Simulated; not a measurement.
# CH3AlClMg at 2 levels of theory: results, times and hardware

CH3AlClMg has 7 atoms, and is taken here with a charge of −1 and with spin multiplicity 1. A run at the r²SCAN-D4/def2-SVPD level (116 basis functions) needed 1.9 s, on 2 threads of an Arm Neoverse V2. Every run below took under ten seconds.

Neighbour distances include: Mg–Cl 2.30 Å, Mg–Al 2.79 Å, Al–C 1.93 Å, Mg–C 2.08 Å. Single points, run with an electronic-structure code. Each run used 2 threads of an Arm Neoverse V2.
- r²SCAN-D4 (def2-SVPD, 116 functions; no search from other starts): 1.9 s; energy −942.25355 hartree
- HF (STO-3G, 35 functions): 0.10 s; energy −929.67815 hartree

No ratio is drawn from the two times, since the runs differ in settings.

The r²SCAN-D4/def2-SVPD run was launched with `dft run input.yaml --threads 2 --pin off --max-ram 4350MiB --events-out events.jsonl --progress --plain --runs-dir runs`.

Times are wall-clock times, each measured once on a host shared with other jobs, which makes it rough. The program was a development build of December 2026, and later builds may differ in speed. Unless noted, its times include a search for a lower state from other starts. Results belong to these settings; their convergence is not shown here.
